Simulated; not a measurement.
# What HF and r²SCAN cost for C5H4BrFO

C5H4BrFO (SMILES FC1=C(Br)OC=CC1) has 12 atoms, and is taken here as neutral and with spin multiplicity 1. A run at the r²SCAN-D4/def2-SVP level (150 basis functions) finished in 2.8 s, on 4 threads of an Arm Neoverse V1. Every run below took under ten seconds.

Neighbour distances include: C–Br 1.89 Å, C–F 1.35 Å, C–O 1.36 to 1.37 Å, C–C 1.32 to 1.50 Å. Single points, run with an electronic-structure code. Each run used 4 threads of an Arm Neoverse V1.

| Method | Basis | Energy (hartree) | Wall time | Notes |
| --- | --- | --- | --- | --- |
| r²SCAN-D4 | def2-SVP (150 functions) | −2941.31860 | 2.8 s | no search from other starts |
| HF | STO-3G (57 functions) | −2905.85682 | 0.30 s |  |

No ratio is drawn from the two times, since the runs differ in settings.

The r²SCAN-D4/def2-SVP run was launched with `dft run input.yaml --threads 4 --pin off --max-ram 7830MiB --events-out events.jsonl --progress --plain --runs-dir runs`.

Times are wall-clock times, each measured once on a host shared with other jobs, which makes it rough. The times of the program are those of a development build of December 2026. Unless noted, its times include a search for a lower state from other starts. Results belong to these settings; their convergence is not shown here.
